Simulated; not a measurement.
The cost of calculations on CH5BOSi

CH5BOSi has 9 atoms, and is taken here as neutral and with spin multiplicity 1. A run at the CCSD(T)/def2-TZVPP level (205 basis functions) needed 70 s, on 2 threads of an Arm Neoverse V2. Every run below took under five minutes.

Neighbour distances include: Si–O 1.52 Å, Si–C 1.86 Å, B–C 1.54 Å, Si–H 1.49 Å. Single points, computed with an electronic-structure code. Settings: def2-TZVPP (205 functions). Each run used 2 threads of an Arm Neoverse V2.

Method     Energy (hartree)  Correlation energy (hartree)  HOMO–LUMO gap (eV)  Wall time  Notes
PBE-D4     −430.41035        –                             –                   2.3 s
r²SCAN-D4  −430.63036        –                             –                   5.0 s
B3LYP-D4   −430.77830        –                             –                   2.8 s
PBE0-D4    −430.44672        –                             5.63                2.8 s
ωB97M-V    −430.65463        –                             –                   9.5 s
CCSD(T)    −430.00171        −0.68698                      –                   70 s       8 frozen orbitals

At the same numerical settings on the same kind of machine, r²SCAN-D4 took about 2.2 times as long as PBE-D4, ωB97M-V about 4.1 times and CCSD(T) about 30 times.

The CCSD(T) run was launched with:
    dft run in.yaml --threads 2 --pin off --events-out ev --progress --plain --max-ram 4352MiB

Times are wall-clock times, each measured once on a host shared with other jobs, which makes it rough. The program was a development build of December 2026, and later builds may differ in speed. Unless noted, its times include a search for a lower state from other starts. The results hold for the settings shown, and need not be converged.
